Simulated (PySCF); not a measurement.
# How long does B3LYP take for C2H9OSi2?

C2H9OSi2 (SMILES CC[SiH2]O[SiH2-]) has 14 atoms, and is taken here with a charge of −1 and with spin multiplicity 1. An NMR calculation at the B3LYP/pcSseg-1 level (144 basis functions) needed 8.8 s in PySCF, on 1 thread of an Intel Xeon 6975P-C (Granite Rapids).

Neighbour distances include: Si–O 1.56 to 1.78 Å, Si–C 1.90 Å, C–C 1.51 Å, Si–H 1.48 to 1.50 Å. NMR calculations, computed with PySCF 2.14.0 (with in-house routines). Settings: pcSseg-1 (144 functions); density fitting. Each run used 1 thread of an Intel Xeon 6975P-C (Granite Rapids).
- OLYP: 13 s; mean C shielding 168.2 ppm, mean H shielding 28.92 ppm, HOMO–LUMO gap 2.44 eV
- B3LYP: 8.8 s; mean C shielding 167.5 ppm, mean H shielding 29.10 ppm, HOMO–LUMO gap 3.93 eV

On like hardware and at like settings, B3LYP took about 0.68 times as long as OLYP. A ratio under one can come from fewer iterations or a quieter host.

Each time is the wall time of a single run on a shared host, where other jobs can slow it. Results belong to these settings; their convergence is not shown here.
